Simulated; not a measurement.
# The cost of calculations on C13H13ClS

C13H13ClS (SMILES C[S+](c1ccccc1)c1ccccc1.[Cl-]) has 28 atoms, and is taken here as neutral and with spin multiplicity 3, which need not be its ground state. A run at the PBE0-D4/def2-SVP level (283 basis functions) took 32 s, on 4 threads of an Arm Neoverse V2. Every run below took under a minute.

Neighbour distances: C–S 1.81 to 1.88 Å, C–C 1.40 Å, C–H 1.09 to 1.10 Å. No bond of normal length joins C13H13S and Cl, which come within 2.42 Å. Single points, computed with an electronic-structure code. Settings: def2-SVP (283 functions); unrestricted; no search from other starts. Each run used 4 threads of an Arm Neoverse V2.

| Method | Energy (hartree) | Wall time | Notes |
| --- | --- | --- | --- |
| PBE-D4 | −1359.81714 | 39 s | started from an earlier run |
| PBE0-D4 | −1359.91964 | 32 s |  |

No cost ratio is given, since the runs differ in settings.

The PBE0-D4 run was launched with `dft run in.yaml --threads 4 --pin off --events-out ev --progress --plain --max-ram 6963MiB`.

Each time is the wall time of a single run on a shared host, where other jobs can slow it. The program was a development build of December 2026, and later builds may differ in speed. Results belong to these settings; their convergence is not shown here.
